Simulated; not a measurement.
CH3FSe: results and run times by method

CH3FSe (SMILES C=[Se].F) has 6 atoms, and is taken here as neutral and with spin multiplicity 1. A run at the r²SCAN-D4/def2-SVP level (75 basis functions) finished in 2.9 s, on 1 thread of an Intel Xeon at 2.5 GHz (Skylake/Cascade Lake). Every run below took under ten seconds.

Neighbour distances: C–Se 1.73 Å, F–H 0.94 Å, C–H 1.08 Å. No bond of normal length joins CH2Se and HF, which come within 2.88 Å. Single points, computed with an electronic-structure code. Each run used 1 thread of an Intel Xeon at 2.5 GHz (Skylake/Cascade Lake).

Method     Basis                    Energy (hartree)  Wall time  Notes
r²SCAN-D4  def2-SVP (75 functions)  −2540.77417       2.9 s      no search from other starts
HF         STO-3G (31 functions)    −2510.62294       0.39 s

No cost ratio is given, since the runs differ in settings.

The r²SCAN-D4/def2-SVP run was launched with:
    dft run input.yaml --threads 1 --pin off --max-ram 2610MiB --events-out events.jsonl --progress --plain --runs-dir runs

Times are wall-clock times, each measured once on a shared host, where other jobs can slow it. The program was a development build of December 2026, and later builds may differ in speed. Unless noted, its times include a search for a lower state from other starts. The results hold for the settings shown, and need not be converged.
